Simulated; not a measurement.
C8H8 at 3 levels of theory: results, times and hardware

C8H8 (SMILES C=Cc1ccccc1) has 16 atoms, and is taken here as neutral and with spin multiplicity 3, which need not be its ground state. A run at the CCSD(T)/def2-SVP level (152 basis functions) finished in 2.6 min, on 4 threads of an Arm Neoverse V2. Every run below took under five minutes.

Neighbour distances: C–C 1.39 to 1.45 Å, C–H 1.09 to 1.10 Å. Single points, computed with an electronic-structure code. Settings: unrestricted. Hardware for each run: 4 threads of an Arm Neoverse V2.

Method   Basis                       Energy (hartree)  Correlation energy (hartree)  Wall time  Notes
MP2      def2-TZVPP (360 functions)  −308.82342        −1.17267                      28 s       8 frozen orbitals
CCSD(T)  def2-SVP (152 functions)    −308.41464        −1.09486                      2.6 min    8 frozen orbitals

No cost ratio is given, since the runs differ in settings. ⟨S²⟩ of the unrestricted determinant reaches 2.60, against 2.00 for a pure spin state.

Another geometry was used too. Neighbour distances: C–C 1.33 to 1.47 Å, C–H 1.08 to 1.09 Å. Single point with forces, run with an electronic-structure code. Settings: def2-TZVP (296 functions); unrestricted. B3LYP-D4 took 15 s on 4 threads of an Arm Neoverse V2. Result: energy −309.66987 hartree, dipole 0.22 D.

The CCSD(T)/def2-SVP run was launched with:
    dft run input.yaml --threads 4 --pin off --max-ram 7830MiB --events-out events.jsonl --progress --plain --runs-dir runs

Each time is the wall time of a single run on a host shared with other jobs, which makes it rough. The program was a development build of December 2026, and later builds may differ in speed. Unless noted, its times include a search for a lower state from other starts. Results belong to these settings; their convergence is not shown here.
